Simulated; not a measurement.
# Timings for La35GaO53: PBE, HSE06 and more

The system is a supercell of composition La35GaO53. A run at the HSE06 level (89 atoms, 1×1×1 k mesh) needed 13 min, on 8 threads of an Intel Xeon at 2.5 GHz (Skylake/Cascade Lake).

Cell: 89 atoms, edges of 11.822, 11.822 and 12.376 Å, angles of 90°, 90° and 120°, 16.83 Å³ per atom. Single points with forces, run with an electronic-structure code. Settings: no spin polarisation. Each one ran with 8 threads of an Intel Xeon at 2.5 GHz (Skylake/Cascade Lake).
- PBE (plane waves to 420 eV with PAW (an earlier set); 1×1×1 shifted mesh): 57 s; gap 2.11 eV, largest force 0.070 eV/Å
- r²SCAN (plane waves to 500 eV with PAW (an earlier set); 1×1×1 mesh): 41 s; gap 2.36 eV, largest force 0.357 eV/Å
- HSE06 (plane waves to 420 eV with PAW (an earlier set); 1×1×1 mesh): 13 min; gap 3.04 eV, largest force 0.382 eV/Å

No ratio to PBE is drawn for r²SCAN or HSE06, since the runs differ in settings.

The HSE06 run was launched with `dft run input.yaml --threads 8 --pin off --max-ram 19783MiB --backend cpu --events-out ev --progress --plain --runs-dir out`.

Each time is the wall time of a single run on a host shared with other jobs, which makes it rough. The times of the program are those of a development build of December 2026. Gaps lie between the cell's highest filled and lowest empty level on the k mesh. The results hold for the settings shown, and need not be converged.
